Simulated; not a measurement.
# What r²SCAN0 and HSE06 cost for SnClF3

SnClF3 has 5 atoms, and is taken here with a charge of −1 and with spin multiplicity 2. A run at the HSE06/def2-mTZVPP level (135 basis functions) took 3.1 s, on 4 threads of an Arm Neoverse V2. Every run below took under ten seconds.

Neighbour distances: Sn–Cl 2.26 Å, Sn–F 1.88 Å. Single points with forces, run with an electronic-structure code. Settings: unrestricted; core potential. Hardware for each run: 4 threads of an Arm Neoverse V2.
- HSE06 (def2-mTZVPP, 135 functions): 3.1 s; energy −973.88950 hartree
- r²SCAN0 (def2-TZVPP, 185 functions): 3.7 s; energy −974.21654 hartree

No ratio is drawn from the two times, since the runs differ in settings.

The HSE06/def2-mTZVPP run was launched with `dft run in.yaml --threads 4 --pin off --events-out ev --progress --plain --max-ram 10444MiB`.

Each time is the wall time of a single run on a host shared with other jobs, which makes it rough. The times of the program are those of a development build of December 2026. Unless noted, its times include a search for a lower state from other starts. Results belong to these settings; their convergence is not shown here.
